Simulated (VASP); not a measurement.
The cost of calculations on PrAl

The system is a crystal of composition PrAl. A run at the r²SCAN level (2 atoms, 10×10×10 k mesh) needed 8.8 min in VASP, with 1 MPI rank on an Intel Xeon. Every run below took under ten minutes.

Cell: 2 atoms, space group Pm-3m, edges of 3.760 Å, angles of 90°, 26.57 Å³ per atom. Single points with populations, computed with VASP 6.6.1. Settings: spin-polarised.

Method  Basis                 k mesh    Gap (eV)  Pressure (GPa)  Net moment (μB)  Wall time  Hardware
PBE     PAW (Al, Pr), 600 eV  7×7×7     none      −2.1            2.31             86 s       1 MPI rank, Intel Xeon Platinum 8375C (Ice Lake)
r²SCAN  PAW (Al, Pr), 800 eV  10×10×10  none      −1.0            2.46             8.8 min    1 MPI rank, Intel Xeon

No cost ratio is given, since the runs differ in hardware and settings. The time of r²SCAN includes a first step with PBE, which took 2.7 min.

Each step of the r²SCAN run was launched with:
    mpirun -np 1 vasp_std > vasp.out

Times are wall-clock times, each measured once on a host shared with other jobs, which makes it rough. Some runs may not have reached the lowest state. Results belong to these settings; their convergence is not shown here.
